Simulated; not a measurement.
# The cost of calculations on BSiHF4

BSiHF4 has 7 atoms, and is taken here as neutral and with spin multiplicity 1. A run at the r²SCAN-D4/def2-SVP level (93 basis functions) took 4.8 s, on 1 thread of an AMD EPYC (Zen 3). Every run below took under ten seconds.

Neighbour distances: Si–F 1.61 to 1.63 Å, B–F 1.31 Å, B–H 1.17 Å. No bond of normal length joins BHF2 and SiF2, which come within 2.35 Å. Single points, run with an electronic-structure code. Each one ran with 1 thread of an AMD EPYC (Zen 3).

| Method | Basis | Energy (hartree) | HOMO–LUMO gap (eV) | Wall time | Notes |
| --- | --- | --- | --- | --- | --- |
| r²SCAN-D4 | def2-SVP (93 functions) | −713.86988 | 4.66 | 4.8 s | no search from other starts |
| HF | STO-3G (35 functions) | −702.83151 | – | 0.83 s |  |

No ratio is drawn from the two times, since the runs differ in settings.

The r²SCAN-D4/def2-SVP run was launched with `dft run input.yaml --threads 1 --pin off --max-ram 2610MiB --events-out events.jsonl --progress --plain --runs-dir runs`.

Each time is the wall time of a single run on a host shared with other jobs, which makes it rough. The program was a development build of December 2026, and later builds may differ in speed. Unless noted, its times include a search for a lower state from other starts. The results hold for the settings shown, and need not be converged.
